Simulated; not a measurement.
# Timings for C3H8ClGaSi2: PBE, CCSD(T) and more

C3H8ClGaSi2 has 15 atoms, and is taken here with a charge of +1 and with spin multiplicity 2. A run at the CCSD(T)/def2-TZVPP level (379 basis functions) finished in 3.1 min, on one NVIDIA H100 GPU and 2 threads of an AMD EPYC 7R13 (Zen 3). Every run below took under five minutes.

Neighbour distances include: Ga–Cl 2.13 Å, Ga–C 1.97 to 2.32 Å, Si–Si 2.34 Å, Si–C 1.85 Å. Single points, run with an electronic-structure code. Settings: unrestricted. Each run used one NVIDIA H100 GPU and 2 threads of an AMD EPYC 7R13 (Zen 3).

| Method | Basis | Energy (hartree) | Correlation energy (hartree) | Wall time | Notes |
| --- | --- | --- | --- | --- | --- |
| PBE-D4 | def2-TZVPP (379 functions) | −3082.00320 | – | 6.5 s |  |
| r²SCAN-D4 | def2-TZVPP (379 functions) | −3082.76577 | – | 9.5 s |  |
| B3LYP-D4 | def2-TZVPP (379 functions) | −3083.05705 | – | 8.0 s |  |
| PBE0-D4 | def2-TZVPP (379 functions) | −3082.14018 | – | 9.5 s |  |
| ωB97M-V | def2-TZVPP (379 functions) | −3082.67866 | – | 12 s |  |
| B2PLYP | def2-TZVPP (379 functions) | −3082.06829 | – | 9.5 s | 27 frozen orbitals |
| MP2 | def2-QZVPP (710 functions) | −3080.12023 | −1.39305 | 31 s | 27 frozen orbitals |
| CCSD(T) | def2-TZVPP (379 functions) | −3079.87174 | −1.21957 | 3.1 min | 27 frozen orbitals |

No ratio to PBE-D4/def2-TZVPP is drawn for the higher levels, because of different settings or searches for a lower state. The T1 diagnostic reaches 0.054, so coupled cluster is less dependable here than usual.

The CCSD(T)/def2-TZVPP run was launched with `dft run in.yaml --threads 2 --pin off --events-out ev --progress --plain --max-ram 22528MiB --backend cuda --devices 0, --max-vram 18GiB`.

Times are wall-clock times, each measured once on a shared host, where other jobs can slow it. Other jobs may have used the GPU too. The times of the program are those of a development build of December 2026. Unless noted, its times include a search for a lower state from other starts. The results hold for the settings shown, and need not be converged.
